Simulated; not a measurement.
Cd4 at 5 levels of theory: results, times and hardware

Cd4 has 4 atoms, and is taken here with a charge of +1 and with spin multiplicity 2. A run at the MP2/def2-TZVP level (160 basis functions) needed 7.0 s, on 4 threads of an Arm Neoverse V1, building on an earlier run. Every run below took under a minute.

Neighbour distances: Cd–Cd 3.10 Å. Single points, computed with an electronic-structure code. Settings: def2-TZVP (160 functions); unrestricted; no search from other starts; core potential; started from an earlier run. Each one ran with 4 threads of an Arm Neoverse V1.

Method  Energy (hartree)  Correlation energy (hartree)  Wall time  Notes
BLYP    −670.77168        –                             4.4 s
revPBE  −671.12320        –                             3.8 s
r²SCAN  −671.12574        –                             11 s
PBE0    −670.87619        –                             9.0 s
MP2     −669.29700        −1.98410                      7.0 s      no frozen orbitals

No ratio to BLYP is drawn for r²SCAN, PBE0 or MP2, because of a start from an earlier run.

The MP2 run was launched with:
    dft run in.yaml --threads 4 --pin off --events-out ev --progress --plain --max-ram 3916MiB

Each time is the wall time of a single run on a host shared with other jobs, which makes it rough. The times of the program are those of a development build of December 2026. Results belong to these settings; their convergence is not shown here.
